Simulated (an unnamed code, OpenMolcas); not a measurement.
# What PBE and CCSD(T) cost for B3N3H6

B3N3H6 (SMILES B1NBNBN1) has 12 atoms, and is taken here as neutral and with spin multiplicity 3, which need not be its ground state. A run at the CCSD(T)/def2-SVP level (114 basis functions) needed 6.6 min in the unnamed code, on 1 thread of an Intel Xeon Platinum 8175M (Skylake).

Neighbour distances: B–N 1.42 Å, N–H 1.01 Å, B–H 1.20 Å. Single points, computed with the unnamed code. Settings: def2-SVP (114 functions); unrestricted. Hardware for each run: 1 thread of an Intel Xeon Platinum 8175M (Skylake).

| Method | Energy (hartree) | Correlation energy (hartree) | Wall time | Notes |
| --- | --- | --- | --- | --- |
| PBE | −241.93467 | – | 2.0 min |  |
| revPBE | −242.18204 | – | 79 s |  |
| r²SCAN | −242.11301 | – | 3.5 min |  |
| HF | −240.73499 | – | 97 s |  |
| HSE06 | −241.94352 | – | 2.6 min |  |
| PBE0 | −241.95657 | – | 1.7 min |  |
| ωB97M-V | −242.13445 | – | 5.8 min |  |
| B2PLYP | −241.98432 | – | 1.7 min | 6 frozen orbitals |
| MP2 | −241.44526 | −0.71027 | 2.1 min | 6 frozen orbitals |
| RPA@PBE0 | −241.78988 | −1.10649 | 3.2 min | 6 frozen orbitals |
| CCSD(T) | −241.53806 | −0.80308 | 6.6 min | 6 frozen orbitals |

No ratio to PBE is drawn for the higher levels, because of different settings or searches for a lower state. MP2 gives 88 % of the correlation energy of CCSD(T). The T1 diagnostic reaches 0.062, so coupled cluster is less dependable here than usual.

The geometry is the same as above. Single points, computed with OpenMolcas 26.06. Settings: def2-SVP (114 functions); unrestricted. Each one ran with 1 thread of an AMD EPYC 9R45 (Zen 5).

| Method | Energy (hartree) | Dipole (D) |
| --- | --- | --- |
| PBE | −241.93467 | 1.57 |
| r²SCAN | −242.11301 | 2.33 |
| HF | −240.73499 | 4.29 |
| B3LYP | −242.26665 | 2.14 |

The CCSD(T) run was launched with `dft run in.yaml --threads 1 --pin off --max-ram 3480MiB --events-out events.jsonl --progress --plain --runs-dir runs`.

Times are wall-clock times, each measured once on a shared host, where other jobs can slow it. The times of the unnamed code are those of a development build of December 2026. Unless noted, its times include a search for a lower state from other starts. Results belong to these settings; their convergence is not shown here.
